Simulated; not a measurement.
# MgSi17N23 at 3 levels of theory: results, times and hardware

The system is a supercell of composition MgSi17N23 with a charge of −1 per cell. A run at the HSE06 level (41 atoms, 1×1×1 shifted k mesh) took 26 s, on 8 threads of an Intel Xeon Platinum 8375C (Ice Lake), building on an earlier run. Every run below took under a minute.

Cell: 41 atoms, edges of 7.663, 7.663 and 8.778 Å, angles of 90°, 90° and 120°, 10.89 Å³ per atom. Single points with forces, run with an electronic-structure code. Settings: no spin polarisation. Each one ran with 8 threads of an Intel Xeon Platinum 8375C (Ice Lake).

| Method | Basis | k mesh | Gap (eV) | Largest force (eV/Å) | Wall time | Notes |
| --- | --- | --- | --- | --- | --- | --- |
| PBE | PAW (an earlier set), 420 eV | 2×2×2 shifted | 2.76 | 0.361 | 7.3 s | started from an earlier run; also populations and analysis of states |
| r²SCAN | PAW (an earlier set), 500 eV | 1×1×1 shifted | 3.24 | 0.321 | 6.1 s |  |
| HSE06 | PAW (an earlier set), 420 eV | 1×1×1 shifted | 4.15 | 0.358 | 26 s | started from an earlier run; also populations and analysis of states |

No ratio to PBE is drawn for r²SCAN or HSE06, since the runs differ in settings.

The HSE06 run was launched with `dft run input.yaml --threads 8 --pin off --max-ram 18841MiB --backend cpu --events-out ev --progress --plain --runs-dir out`.

Each time is the wall time of a single run on a shared host, where other jobs can slow it. The times of the program are those of a development build of December 2026. Gaps lie between the cell's highest filled and lowest empty level on the k mesh. The 1×1×1 mesh is coarse, and a denser one would cost more. Results belong to these settings; their convergence is not shown here.
